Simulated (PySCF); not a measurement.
# Timings for C4H5F3O: PBE, PBE0 and more

C4H5F3O (SMILES FCOC=CC(F)F) has 13 atoms, and is taken here as neutral and with spin multiplicity 1. An NMR calculation at the PBE0/pcSseg-1 level (161 basis functions) took 23 s in PySCF, on 1 thread of an Arm Neoverse V1. Every run below took under a minute.

Neighbour distances: C–F 1.36 to 1.37 Å, C–O 1.36 to 1.37 Å, C–C 1.33 to 1.49 Å, C–H 1.08 to 1.10 Å. NMR calculations, computed with PySCF 2.14.0 (with in-house routines). Settings: pcSseg-1 (161 functions); density fitting. Each run used 1 thread of an Arm Neoverse V1.
- PBE (also field gradients): 26 s; mean C shielding 58.4 ppm, mean H shielding 25.41 ppm, HOMO–LUMO gap 5.13 eV
- BHandHLYP: 19 s; mean C shielding 64.3 ppm, mean H shielding 25.86 ppm, HOMO–LUMO gap 9.67 eV
- PBE0 (also field gradients and fields on a grid): 23 s; mean C shielding 64.0 ppm, mean H shielding 25.58 ppm, HOMO–LUMO gap 7.41 eV

No ratio to PBE is drawn for BHandHLYP or PBE0, since the runs differ in settings.

Each time is the wall time of a single run on a host shared with other jobs, which makes it rough. The results hold for the settings shown, and need not be converged.
